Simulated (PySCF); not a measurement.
# Timings for PmSF: revPBE and TPSSh

PmSF has 3 atoms, and is taken here as neutral and with spin multiplicity 1. A run at the TPSSh level (65 basis functions) needed 3.0 s in PySCF, on 2 threads of an Intel Xeon Platinum 8488C (Sapphire Rapids), building on an earlier run. Every run below took under ten seconds.

Neighbour distances: Pm–S 2.37 Å, Pm–F 2.06 Å. Single points with forces, computed with PySCF 2.14.0. Settings: Pm lcecp-1-SVP with ECP50, S def2-SVP, F def2-SVP (65 functions); density fitting; 4 f electrons in the core, outside the multiplicity; started from an earlier run. Hardware for each run: 2 threads of an Intel Xeon Platinum 8488C (Sapphire Rapids).

| Method | Energy (hartree) | HOMO–LUMO gap (eV) | Dipole (D) | Wall time |
| --- | --- | --- | --- | --- |
| revPBE | −531.99290 | 1.77 | 7.67 | 2.8 s |
| TPSSh | −532.06655 | 2.60 | 8.27 | 3.0 s |

No cost ratio is given, because of a start from an earlier run.

The TPSSh run was launched with `OMP_NUM_THREADS=2 python run.py`.

Times are wall-clock times, each measured once on a host shared with other jobs, which makes it rough. The results hold for the settings shown, and need not be converged.
